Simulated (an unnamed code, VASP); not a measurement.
# The cost of calculations on MoN2

The system is a crystal of composition MoN2. A run at the HSE06 level (3 atoms, 6×6×6 k mesh) finished in 22 s in the unnamed code, on 2 threads of an Intel Xeon Platinum 8488C (Sapphire Rapids).

Cell: 3 atoms, space group R3m, edges of 4.251 Å, angles of 42.4°, 10.56 Å³ per atom. Single points with forces and stress, run with the unnamed code. Settings: no spin polarisation. Each run used 2 threads of an Intel Xeon Platinum 8488C (Sapphire Rapids).
- PBE (plane waves to 420 eV with PAW; 10×10×10 mesh; also bands on a path): 2.9 s; no gap, pressure 5.1 GPa, largest force 0.235 eV/Å
- r²SCAN (plane waves to 500 eV with PAW; 10×10×10 mesh; also bands on a path and fields on a grid): 5.8 s; no gap, pressure 1.5 GPa, largest force 0.111 eV/Å
- HSE06 (plane waves to 420 eV with PAW; 6×6×6 mesh): 22 s; no gap, pressure −4.5 GPa, largest force 0.670 eV/Å

No ratio to PBE is drawn for r²SCAN or HSE06, since the runs differ in settings.

Starting cell: 3 atoms, space group R3m, edges of 4.313 Å, angles of 41.8°, 10.75 Å³ per atom. Relaxation of cell and atoms, computed with VASP 6.6.1. Settings: plane waves to 660 eV with PAW (Mo_sv, N); an 18×18×18 k mesh; no spin polarisation; r²SCAN. Result: relaxed volume 10.76 Å³/atom, no gap.

The HSE06 run was launched with `dft run input.yaml --threads 2 --pin off --max-ram 4608MiB --backend cpu --events-out ev --progress --plain --runs-dir out`.

Each time is the wall time of a single run on a shared host, where other jobs can slow it. The unnamed code was a development build of December 2026, and later builds may differ in speed. The results hold for the settings shown, and need not be converged.
